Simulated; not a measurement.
# BeSeO4: results and run times by method

The system is a crystal of composition BeSeO4. A run at the HSE06 level (6 atoms, 6×6×6 k mesh) needed 3.8 min, on 4 threads of an Intel Xeon Gold 6455B (Sapphire Rapids). Every run below took under five minutes.

Cell: 6 atoms, space group I-4, edges of 4.924 Å, angles of 121.9°, 121.9° and 86.7°, 13.64 Å³ per atom. Single points, computed with an electronic-structure code. Settings: no spin polarisation. Each one ran with 4 threads of an Intel Xeon Gold 6455B (Sapphire Rapids).

| Method | Basis | k mesh | Gap (eV) | Pressure (GPa) | Largest force (eV/Å) | Wall time | Notes |
| --- | --- | --- | --- | --- | --- | --- | --- |
| PBE | PAW, 420 eV | 6×6×6 | 4.16 | 0.0 | 0.002 | 1.3 s | also forces and stress |
| r²SCAN | PAW, 500 eV | 8×8×8 | 4.81 | – | – | 5.0 s | started from an earlier run; also analysis of states |
| HSE06 | PAW, 420 eV | 6×6×6 | 6.17 | −6.4 | 1.098 | 3.8 min | also forces, stress, bands on a path, DOS, populations and fields on a grid |

No ratio to PBE is drawn for r²SCAN or HSE06, since the runs differ in settings. The gap is 2.01 eV wider with HSE06 than with PBE.

Starting cell: 6 atoms, space group I-4, edges of 4.844 Å, angles of 122.2°, 122.2° and 86.2°, 12.92 Å³ per atom. Relaxation of cell and atoms, run with an electronic-structure code. Further output: fields on a grid. Settings: plane waves to 500 eV with PAW; an 8×8×8 k mesh; no spin polarisation. r²SCAN took 2.6 min on 1 thread of an Arm Neoverse V1. Result: relaxed volume 12.87 Å³/atom, gap 5.19 eV.

The HSE06 run was launched with `dft run input.yaml --threads 4 --pin off --max-ram 8192MiB --backend cpu --events-out ev --progress --plain --runs-dir out`.

Times are wall-clock times, each measured once on a host shared with other jobs, which makes it rough. The times of the program are those of a development build of December 2026. Gaps are read on the k mesh, which can miss the band edges. The results hold for the settings shown, and need not be converged.
